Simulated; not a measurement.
# The cost of calculations on SiN2H10O

SiN2H10O has 14 atoms, and is taken here as neutral and with spin multiplicity 1. A run at the CCSD(T)/def2-TZVPP level (275 basis functions) needed 66 s, on 8 threads of a virtual AMD Turin. Every run below took under five minutes.

Neighbour distances: Si–N 1.74 Å, Si–H 1.48 to 1.49 Å, O–H 0.96 to 0.98 Å, N–H 1.01 to 1.02 Å. No bond of normal length joins SiNH5, H2O and NH3, which come within 1.89 Å. The geometry need not be a minimum. Single points, run with an electronic-structure code. Hardware for each run: 8 threads of a virtual AMD Turin.

| Method | Basis | Energy (hartree) | Correlation energy (hartree) | HOMO–LUMO gap (eV) | Wall time | Notes |
| --- | --- | --- | --- | --- | --- | --- |
| LDA | def2-TZVPP (275 functions) | −477.67410 | – | – | 1.1 s |  |
| PBE-D4 | def2-TZVPP (275 functions) | −479.98739 | – | – | 1.4 s |  |
| B97M-V | def2-TZVPP (275 functions) | −480.24138 | – | – | 3.2 s |  |
| r²SCAN-D4 | def2-TZVPP (275 functions) | −480.23082 | – | – | 2.1 s |  |
| HF | STO-3G (34 functions) | −472.68115 | – | – | 0.20 s |  |
| B3LYP-D4 | def2-TZVPP (275 functions) | −480.41170 | – | – | 1.9 s |  |
| PBE0-D4 | def2-TZVPP (275 functions) | −480.02840 | – | 7.70 | 1.6 s |  |
| ωB97M-V | def2-TZVPP (275 functions) | −480.24723 | – | – | 3.9 s |  |
| B2PLYP | def2-TZVPP (275 functions) | −480.09892 | – | – | 3.0 s | 8 frozen orbitals |
| MP2 | def2-QZVPP (541 functions) | −479.58186 | −0.92215 | – | 12 s | 8 frozen orbitals |
| RPA@PBE | def2-TZVPP (275 functions) | −480.01938 | −1.42628 | – | 4.0 s | 8 frozen orbitals |
| CCSD(T) | def2-TZVPP (275 functions) | −479.57573 | −0.93502 | – | 66 s | 8 frozen orbitals |

On like hardware and at like settings, B2PLYP/def2-TZVPP took about 2.1 times as long as PBE-D4/def2-TZVPP, RPA@PBE/def2-TZVPP about 2.9 times and CCSD(T)/def2-TZVPP about 47 times. No ratio to PBE-D4/def2-TZVPP is drawn for MP2/def2-QZVPP, since the runs differ in settings.

The CCSD(T)/def2-TZVPP run was launched with `dft run in.yaml --threads 8 --pin off --events-out ev --progress --plain --max-ram 19148MiB`.

Each time is the wall time of a single run on a shared host, where other jobs can slow it. The times of the program are those of a development build of December 2026. Unless noted, its times include a search for a lower state from other starts. Results belong to these settings; their convergence is not shown here.
